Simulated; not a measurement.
# C5H4O4 at 2 levels of theory: results, times and hardware

C5H4O4 (SMILES O=COC1=CC(=O)OC1) has 13 atoms, and is taken here as neutral and with spin multiplicity 1. A run at the r²SCAN-D4/def2-SVP level (146 basis functions) needed 2.6 s, on 4 threads of an Arm Neoverse V1. Every run below took under ten seconds.

Neighbour distances: C–O 1.19 to 1.40 Å, C–C 1.33 to 1.50 Å, C–H 1.07 to 1.10 Å. Single points, computed with an electronic-structure code. Hardware for each run: 4 threads of an Arm Neoverse V1.
- r²SCAN-D4 (def2-SVP, 146 functions; no search from other starts): 2.6 s; energy −493.20311 hartree
- HF (STO-3G, 49 functions): 0.24 s; energy −484.68050 hartree

No ratio is drawn from the two times, since the runs differ in settings.

The r²SCAN-D4/def2-SVP run was launched with `dft run input.yaml --threads 4 --pin off --max-ram 7830MiB --events-out events.jsonl --progress --plain --runs-dir runs`.

Each time is the wall time of a single run on a host shared with other jobs, which makes it rough. The times of the program are those of a development build of December 2026. Unless noted, its times include a search for a lower state from other starts. Results belong to these settings; their convergence is not shown here.
